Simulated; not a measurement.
# How long does r²SCAN take for GeSiH3ClF?

GeSiH3ClF has 7 atoms, and is taken here with a charge of +1 and with spin multiplicity 1. A run at the r²SCAN-D4/def2-SVP level (97 basis functions) needed 5.7 s, on 1 thread of an AMD EPYC (Zen 3). Every run below took under ten seconds.

Neighbour distances: Ge–Cl 2.05 Å, Si–F 1.80 Å, Si–H 1.45 Å. No bond of normal length joins GeCl and SiH3F, which come within 2.24 Å. Single points, run with an electronic-structure code. Hardware for each run: 1 thread of an AMD EPYC (Zen 3).
- r²SCAN-D4 (def2-SVP, 97 functions; no search from other starts): 5.7 s; energy −2927.45821 hartree, HOMO–LUMO gap 4.50 eV
- HF (STO-3G, 44 functions): 0.90 s; energy −2891.58493 hartree

No ratio is drawn from the two times, since the runs differ in settings.

The r²SCAN-D4/def2-SVP run was launched with `dft run input.yaml --threads 1 --pin off --max-ram 2610MiB --events-out events.jsonl --progress --plain --runs-dir runs`.

Each time is the wall time of a single run on a shared host, where other jobs can slow it. The times of the program are those of a development build of December 2026. Unless noted, its times include a search for a lower state from other starts. Results belong to these settings; their convergence is not shown here.
